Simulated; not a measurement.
# What PBE and HSE06 cost for Ga3Bi2P

The system is a crystal of composition Ga3Bi2P. A run at the HSE06 level (6 atoms, 4×4×4 k mesh) needed 1.8 min, on 4 threads of an Arm Neoverse V2. Every run below took under five minutes.

Cell: 6 atoms, space group Imm2, edges of 7.397 Å, angles of 146.4°, 60° and 131.8°, 27.53 Å³ per atom. Single points with forces and stress, run with an electronic-structure code. Settings: no spin polarisation.

| Method | Basis | k mesh | Gap (eV) | Pressure (GPa) | Largest force (eV/Å) | Wall time | Hardware | Notes |
| --- | --- | --- | --- | --- | --- | --- | --- | --- |
| PBE | PAW, 420 eV | 6×6×6 | none | 2.1 | 0.098 | 8.0 s | 4 threads, Arm Neoverse V2 |  |
| r²SCAN | PAW, 500 eV | 6×6×6 | none | 0.0 | 0.003 | 27 s | 2 threads, Arm Neoverse V2 |  |
| HSE06 | PAW, 420 eV | 4×4×4 | 0.06 | 0.2 | 0.056 | 1.8 min | 4 threads, Arm Neoverse V2 |  |
| HSE06 | PAW, 420 eV | 4×4×4 | 0.06 | 0.2 | 0.056 | 69 s | 1 × NVIDIA H100 + 2 threads, AMD EPYC 7R13 (Zen 3) | also bands on a path |

No ratio to PBE is drawn for r²SCAN, HSE06 (CPU) or HSE06 (GPU), since the runs differ in hardware or settings.

Starting cell: 6 atoms, space group Imm2, edges of 7.506 Å, angles of 146.6°, 60° and 131.7°, 28.70 Å³ per atom. Relaxation of cell and atoms, computed with an electronic-structure code. Settings: plane waves to 500 eV with PAW; a 6×6×6 k mesh; no spin polarisation. r²SCAN took 1.9 min on 2 threads of an AMD EPYC 7R13 (Zen 3). Result: relaxed volume 27.53 Å³/atom, no gap.

The HSE06 (CPU) run was launched with `dft run input.yaml --threads 4 --pin off --max-ram 4608MiB --backend cpu --events-out ev --progress --plain --runs-dir out`.

Times are wall-clock times, each measured once on a shared host, where other jobs can slow it. Other jobs may have used the GPU too. The times of the program are those of a development build of December 2026. Gaps are read on the k mesh, which can miss the band edges. The results hold for the settings shown, and need not be converged.
